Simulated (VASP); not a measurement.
# HgSeCl at 2 levels of theory: results, times and hardware

The system is a crystal of composition HgSeCl. A run at the r²SCAN level (6 atoms, 4×6×3 k mesh) needed 5.9 min in VASP, with 1 MPI rank on an AMD EPYC (Zen 5).

Cell: 6 atoms, space group P2_1/m, edges of 4.098, 5.466 and 7.027 Å, angles of 90°, 88.2° and 90°, 26.22 Å³ per atom. Single point with forces, stress and fields on a grid, run with VASP 6.6.1. Settings: plane waves to 550 eV with PAW (Cl, Hg, Se); a 4×6×3 k mesh; no spin polarisation. r²SCAN took 5.9 min with 1 MPI rank on an AMD EPYC (Zen 5). Result: no gap, pressure 0.3 GPa, largest force 0.061 eV/Å.

The time of r²SCAN includes a first step with PBE, which took 86 s.

Another cell: 6 atoms, space group P2_1/m, edges of 6.253, 4.286 and 8.752 Å, angles of 90°, 91.3° and 90°, 39.08 Å³ per atom. Single point with forces and stress, computed with VASP 6.6.1. Settings: plane waves to 500 eV with PAW (Cl, Hg, Se); a 3×4×2 k mesh; no spin polarisation. PBE took 1.7 min with 1 MPI rank on an Intel Xeon Platinum 8481C (Sapphire Rapids). Result: no gap, pressure 0.3 GPa, largest force 1.943 eV/Å.

The forces show that the atoms are well away from equilibrium.

Each step of the r²SCAN run was launched with `mpirun -np 1 vasp_std > vasp.out`.

Each time is the wall time of a single run on a shared host, where other jobs can slow it. The results hold for the settings shown, and need not be converged.
